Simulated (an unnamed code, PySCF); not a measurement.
The cost of calculations on C4H5FSSi

C4H5FSSi (SMILES Fc1ccc([SiH3])s1) has 12 atoms, and is taken here as neutral and with spin multiplicity 1.

Neighbour distances include: C–S 1.73 to 1.74 Å, Si–C 1.87 Å, C–F 1.32 Å, C–C 1.37 to 1.42 Å. NMR calculations, computed with PySCF 2.14.0 (with in-house routines). Settings: pcSseg-1 (158 functions); density fitting. Each one ran with 1 thread of an Intel Xeon Platinum 8259CL (Cascade Lake).

Method     Mean C shielding (ppm)  Mean H shielding (ppm)  HOMO–LUMO gap (eV)  Wall time
KT2        53.8                    25.77                   4.19                33 s
OPBE       54.7                    25.75                   4.21                33 s
B3LYP      37.9                    26.02                   5.65                20 s
CAM-B3LYP  38.1                    25.96                   8.37                28 s
PBE0       44.5                    25.80                   6.05                21 s

At the same numerical settings on the same kind of machine, PBE0 took about 0.63 times as long as KT2. A ratio under one can come from fewer iterations or a quieter host.

Another geometry was used too. Neighbour distances include: C–S 1.74 to 1.75 Å, Si–C 1.87 Å, C–F 1.33 Å, C–C 1.37 to 1.43 Å. Single points, computed with the unnamed code. Hardware for each run: 2 threads of an Intel Xeon at 2.5 GHz (Skylake/Cascade Lake).

Method   Basis                       Energy (hartree)  Correlation energy (hartree)  Notes
MP2      def2-TZVPP (309 functions)  −941.54903        −1.17483                      15 frozen orbitals
CCSD(T)  def2-SVP (131 functions)    −940.85511        −1.02101                      15 frozen orbitals

Another geometry was used too. Neighbour distances include: C–S 1.73 to 1.74 Å, Si–C 1.88 Å, C–F 1.33 Å, C–C 1.36 to 1.41 Å. Single point, run with the unnamed code. Settings: def2-SVP (131 functions); no search from other starts; r²SCAN-D4. Result: energy −942.34251 hartree, HOMO–LUMO gap 4.58 eV.

The CCSD(T)/def2-SVP run was launched with:
    dft run input.yaml --threads 2 --pin off --max-ram 5220MiB --events-out events.jsonl --progress --plain --runs-dir runs

Each time is the wall time of a single run on a shared host, where other jobs can slow it. The unnamed code was a development build of December 2026. The results hold for the settings shown, and need not be converged.
